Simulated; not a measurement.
# What PBE and CCSD(T) cost for AlBNH5

AlBNH5 has 8 atoms, and is taken here as neutral and with spin multiplicity 1. A run at the CCSD(T)/def2-TZVPP level (174 basis functions) needed 30 s, on 2 threads of an AMD EPYC 7R43 (Zen 3). Every run below took under a minute.

Neighbour distances include: Al–N 1.78 Å, B–N 1.25 Å, Al–H 1.58 Å, B–H 1.17 Å. No bond of normal length joins AlBNH3 and H2, which come within 2.32 Å. Single points, computed with an electronic-structure code. Settings: def2-TZVPP (174 functions). Each run used 2 threads of an AMD EPYC 7R43 (Zen 3).
- PBE-D4: 2.5 s; energy −324.82002 hartree
- r²SCAN-D4: 4.3 s; energy −324.99732 hartree
- B3LYP-D4: 3.2 s; energy −325.12397 hartree
- PBE0-D4: 3.5 s; energy −324.85292 hartree, HOMO–LUMO gap 7.12 eV
- ωB97M-V: 9.0 s; energy −325.01540 hartree
- CCSD(T) (7 frozen orbitals): 30 s; energy −324.46229 hartree, correlation energy −0.45371 hartree

With matching settings and hardware, r²SCAN-D4 took about 1.7 times as long as PBE-D4, ωB97M-V about 3.6 times and CCSD(T) about 12 times.

The CCSD(T) run was launched with `dft run in.yaml --threads 2 --pin off --events-out ev --progress --plain --max-ram 4352MiB`.

Each time is the wall time of a single run on a host shared with other jobs, which makes it rough. The times of the program are those of a development build of December 2026. Unless noted, its times include a search for a lower state from other starts. Results belong to these settings; their convergence is not shown here.
